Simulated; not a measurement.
How long does CCSD(T) take for CH7FOSi2?

CH7FOSi2 (SMILES O[SiH](F)C[SiH3]) has 12 atoms, and is taken here as neutral and with spin multiplicity 1. A run at the CCSD(T)/def2-TZVPP level (275 basis functions) finished in 4.8 min, on 4 threads of an Arm Neoverse V1.

Neighbour distances include: Si–F 1.60 Å, Si–O 1.63 Å, Si–C 1.85 to 1.88 Å, Si–H 1.48 to 1.49 Å. Single points, computed with an electronic-structure code. Each run used 4 threads of an Arm Neoverse V1.

Method     Basis                       Energy (hartree)  Correlation energy (hartree)  HOMO–LUMO gap (eV)  Dipole (D)  Wall time  Notes
PBE-D4     def2-TZVPP (275 functions)  −796.08042        –                             6.92                2.25        4.1 s      also forces
r²SCAN-D4  def2-TZVPP (275 functions)  −796.46346        –                             7.83                2.30        7.5 s      also forces
B3LYP-D4   def2-TZVPP (275 functions)  −796.68064        –                             8.62                2.28        9.0 s      also forces
PBE0-D4    def2-TZVPP (275 functions)  −796.15018        –                             9.13                –           5.5 s
ωB97X-V    def2-TZVPP (275 functions)  −796.45641        –                             13.40               –           13 s
B2PLYP     def2-TZVPP (275 functions)  −796.23664        –                             –                   –           11 s       13 frozen orbitals
MP2        def2-QZVPP (521 functions)  −795.38816        −0.98868                      –                   –           50 s       13 frozen orbitals
CCSD(T)    def2-TZVPP (275 functions)  −795.36159        −0.99120                      –                   –           4.8 min    13 frozen orbitals

With matching settings and hardware, B3LYP-D4/def2-TZVPP took about 1.2 times as long as r²SCAN-D4/def2-TZVPP. No ratio to r²SCAN-D4/def2-TZVPP is drawn for the other higher levels, since the runs differ in settings.

The CCSD(T)/def2-TZVPP run was launched with:
    dft run in.yaml --threads 4 --pin off --events-out ev --progress --plain --max-ram 10444MiB

Each time is the wall time of a single run on a host shared with other jobs, which makes it rough. The program was a development build of December 2026, and later builds may differ in speed. Unless noted, its times include a search for a lower state from other starts. The results hold for the settings shown, and need not be converged.
